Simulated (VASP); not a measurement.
# GeSi7O16 at 2 levels of theory: results, times and hardware

The system is a periodic cell of composition GeSi7O16. A run at the HSE06 level (72 atoms, 1×1×1 k mesh) needed 8.3 min in VASP, on one NVIDIA H100 GPU and 4 MPI ranks on an AMD EPYC 7R13 (Zen 3).

Cell: 72 atoms, space group P1, edges of 9.925, 9.895 and 10.925 Å, angles of 90°, 90° and 120°, 12.91 Å³ per atom. Single points with forces and stress, computed with VASP 6.6.1. Settings: no spin polarisation.

| Method | Basis | k mesh | Gap (eV) | Pressure (GPa) | Largest force (eV/Å) | Wall time | Hardware | Notes |
| --- | --- | --- | --- | --- | --- | --- | --- | --- |
| PBEsol | PAW (Ge_d, O, Si), 600 eV | 1×1×1 shifted | 5.51 | 0.2 | 0.119 | 11 min | 1 MPI rank, Intel Xeon |  |
| HSE06 | PAW (Ge_d, O, Si), 520 eV | 1×1×1 | 7.07 | −2.7 | 0.494 | 8.3 min | 1 × NVIDIA H100 + 4 MPI ranks, AMD EPYC 7R13 (Zen 3) | PRECFOCK = Fast |

No ratio is drawn from the two times, since the runs differ in hardware and settings. The time of HSE06 includes a first step with PBE, which took 2.2 min. A busy host probably lengthened the run of HSE06.

Each step of the HSE06 run was launched with `mpirun -np 4 vasp_gam > vasp.out`.

Each time is the wall time of a single run on a shared host, where other jobs can slow it. Other jobs may have used the GPU too. Gaps are read on the k mesh, which can miss the band edges. The 1×1×1 mesh is coarse, and a denser one would cost more. The results hold for the settings shown, and need not be converged.
